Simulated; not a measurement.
# AuAl3: results and run times by method

The system is a crystal of composition AuAl3. A relaxation of cell and atoms at the r²SCAN level (4 atoms, 4×4×4 k mesh) needed 18 s, on 1 thread of an Intel Xeon Platinum 8259CL (Cascade Lake). Every run below took under a minute.

Starting cell: 4 atoms, space group Fm-3m, edges of 4.653 Å, angles of 60°, 17.80 Å³ per atom. Relaxations of cell and atoms, run with an electronic-structure code. Settings: no spin polarisation.

| Method | Basis | k mesh | Relaxed volume (Å³/atom) | Gap (eV) | Wall time | Hardware |
| --- | --- | --- | --- | --- | --- | --- |
| PBE | PAW, 420 eV | 12×12×12 | 17.27 | none | 51 s | 1 thread, Arm Neoverse N1 |
| r²SCAN | PAW, 500 eV | 4×4×4 | 16.54 | none | 18 s | 1 thread, Intel Xeon Platinum 8259CL (Cascade Lake) |

No ratio is drawn from the two times, since the runs differ in hardware and settings.

The r²SCAN run was launched with `dft run input.yaml --threads 1 --pin off --max-ram 3072MiB --backend cpu --events-out ev --progress --plain --runs-dir out`.

Times are wall-clock times, each measured once on a host shared with other jobs, which makes it rough. The program was a development build of December 2026, and later builds may differ in speed. Results belong to these settings; their convergence is not shown here.
